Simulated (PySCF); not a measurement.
# How long does PBE0 take for C2H2F3NO?

C2H2F3NO (SMILES NC(=O)C(F)(F)F) has 9 atoms, and is taken here as neutral and with spin multiplicity 1. An NMR calculation at the PBE0/pcSseg-2 level (280 basis functions) finished in 59 s in PySCF, on 1 thread of an Arm Neoverse N1. Every run below took under five minutes.

Neighbour distances include: C–F 1.32 to 1.35 Å, C–O 1.20 Å, C–N 1.34 Å, C–C 1.55 Å. NMR calculations, computed with PySCF 2.14.0 (with in-house routines). Settings: pcSseg-2 (280 functions); density fitting. Each one ran with 1 thread of an Arm Neoverse N1.
- KT3: 71 s; mean C shielding 43.0 ppm, mean H shielding 26.26 ppm, HOMO–LUMO gap 5.34 eV
- B97-2: 52 s; mean C shielding 40.1 ppm, mean H shielding 26.20 ppm, HOMO–LUMO gap 7.53 eV
- PBE0 (also field gradients): 59 s; mean C shielding 38.6 ppm, mean H shielding 26.07 ppm, HOMO–LUMO gap 7.90 eV
- ωB97X-D: 67 s; mean C shielding 37.6 ppm, mean H shielding 26.19 ppm, HOMO–LUMO gap 11.72 eV

With matching settings and hardware, ωB97X-D took about as long as KT3. No ratio to KT3 is drawn for PBE0, since the runs differ in settings.

Times are wall-clock times, each measured once on a host shared with other jobs, which makes it rough. Results belong to these settings; their convergence is not shown here.
